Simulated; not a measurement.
# What PBE and RPA@PBE cost for C8H18InN

C8H18InN has 28 atoms, and is taken here as neutral and with spin multiplicity 1. A run at the RPA@PBE/def2-SVP level (242 basis functions) took 12 s, on 4 threads of an Arm Neoverse V2, building on an earlier run.

Neighbour distances include: In–N 2.49 Å, In–C 2.22 Å, C–N 1.17 Å, C–C 1.45 to 1.53 Å. Single points, run with an electronic-structure code. Settings: no search from other starts. Hardware for each run: 4 threads of an Arm Neoverse V2.

| Method | Basis | Energy (hartree) | Correlation energy (hartree) | HOMO–LUMO gap (eV) | Wall time | Notes |
| --- | --- | --- | --- | --- | --- | --- |
| PBE-D4 | def2-SVP (242 functions) | −559.76615 | – | 3.28 | 4.8 s | core potential; started from an earlier run |
| r²SCAN-D4 | def2-TZVP (437 functions) | −560.51816 | – | 3.67 | 14 s | core potential; started from an earlier run |
| HF | STO-3G (90 functions) | −6046.37509 | – | 14.14 | 1.5 s |  |
| PBE0-D4 | def2-SVP (242 functions) | −559.82600 | – | 5.47 | 7.0 s | core potential; started from an earlier run |
| B2PLYP | def2-TZVP (437 functions) | −560.10151 | – | – | 1.7 min | 13 frozen orbitals; core potential; started from an earlier run; also forces |
| MP2 | def2-SVP (242 functions) | −558.17804 | −1.40815 | – | 7.0 s | 13 frozen orbitals; core potential; started from an earlier run |
| RPA@PBE | def2-SVP (242 functions) | −559.02237 | −2.33688 | – | 12 s | 13 frozen orbitals; core potential; started from an earlier run |

No ratio to PBE-D4/def2-SVP is drawn for the higher levels, because of different settings or a start from an earlier run.

The RPA@PBE/def2-SVP run was launched with `dft run in.yaml --threads 4 --pin off --events-out ev --progress --plain --max-ram 6963MiB`.

Each time is the wall time of a single run on a host shared with other jobs, which makes it rough. The program was a development build of December 2026, and later builds may differ in speed. Results belong to these settings; their convergence is not shown here.
